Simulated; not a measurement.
# How long does PBE0 take for AlNH2S?

AlNH2S (SMILES [NH2][Al+][S-]) has 5 atoms, and is taken here as neutral and with spin multiplicity 3, which need not be its ground state. A run at the PBE0/def2-TZVPD level (144 basis functions) took 19 s, on 1 thread of an Intel Xeon Platinum 8488C (Sapphire Rapids). Every run below took under a minute.

Neighbour distances: Al–S 2.03 Å, Al–N 1.77 Å, N–H 1.02 Å. Single point, run with an electronic-structure code. Settings: def2-TZVPD (144 functions); unrestricted. PBE0 took 19 s on 1 thread of an Intel Xeon Platinum 8488C (Sapphire Rapids). Result: energy −696.24731 hartree.

Another geometry was used too. Neighbour distances: Al–S 2.06 Å, Al–N 1.77 Å, N–H 1.02 Å. Single point, computed with an electronic-structure code. Settings: def2-SVP (60 functions); unrestricted; no search from other starts. r²SCAN-D4 took 2.3 s on 1 thread of an Intel Xeon Platinum 8488C (Sapphire Rapids). Result: energy −696.19349 hartree.

The PBE0/def2-TZVPD run was launched with `dft run input.yaml --threads 1 --pin off --max-ram 2610MiB --events-out events.jsonl --progress --plain --runs-dir runs`.

Times are wall-clock times, each measured once on a host shared with other jobs, which makes it rough. The times of the program are those of a development build of December 2026. Unless noted, its times include a search for a lower state from other starts. Results belong to these settings; their convergence is not shown here.
